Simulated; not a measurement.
# How long does r²SCAN take for LiPb?

The system is a crystal of composition LiPb. A relaxation of cell and atoms at the r²SCAN level (4 atoms, 4×6×4 k mesh) finished in 79 s, on 1 thread of an Arm Neoverse V1. Every run below took under five minutes.

Starting cell: 4 atoms, space group Pmma, edges of 5.076, 3.359 and 5.182 Å, angles of 90°, 22.09 Å³ per atom. Relaxations of cell and atoms, computed with an electronic-structure code. Settings: a 4×6×4 k mesh; no spin polarisation.
- PBE (plane waves to 420 eV with PAW): 28 s on 1 thread of an Intel Xeon Platinum 8488C (Sapphire Rapids); relaxed volume 22.85 Å³/atom, no gap
- r²SCAN (plane waves to 500 eV with PAW): 79 s on 1 thread of an Arm Neoverse V1; relaxed volume 22.27 Å³/atom, no gap

No cost ratio is given, since the runs differ in hardware and settings.

The r²SCAN run was launched with `dft run input.yaml --threads 1 --pin off --max-ram 3072MiB --backend cpu --events-out ev --progress --plain --runs-dir out`.

Each time is the wall time of a single run on a shared host, where other jobs can slow it. The times of the program are those of a development build of December 2026. Results belong to these settings; their convergence is not shown here.
